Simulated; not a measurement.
# Ga7As: results and run times by method

The system is a crystal of composition Ga7As. A run at the r²SCAN level (8 atoms, 6×6×6 k mesh) took 55 s, on 1 thread of an Arm Neoverse V2. Every run below took under five minutes.

Cell: 8 atoms, space group P-6m2, edges of 5.924, 5.924 and 5.057 Å, angles of 90°, 90° and 120°, 19.21 Å³ per atom. Single points with forces and stress, computed with an electronic-structure code. Settings: a 6×6×6 k mesh; no spin polarisation. Each one ran with 1 thread of an Arm Neoverse V2.

| Method | Basis | Gap (eV) | Pressure (GPa) | Largest force (eV/Å) | Wall time | Notes |
| --- | --- | --- | --- | --- | --- | --- |
| PBE | PAW, 420 eV | none | 0.0 | 0.001 | 3.7 min | also bands on a path, DOS, Bader charges, populations and fields on a grid |
| r²SCAN | PAW, 500 eV | none | −2.6 | 0.017 | 55 s |  |

No ratio is drawn from the two times, since the runs differ in settings.

The r²SCAN run was launched with `dft run input.yaml --threads 1 --pin off --max-ram 2560MiB --backend cpu --events-out ev --progress --plain --runs-dir out`.

Times are wall-clock times, each measured once on a shared host, where other jobs can slow it. The times of the program are those of a development build of December 2026. The results hold for the settings shown, and need not be converged.
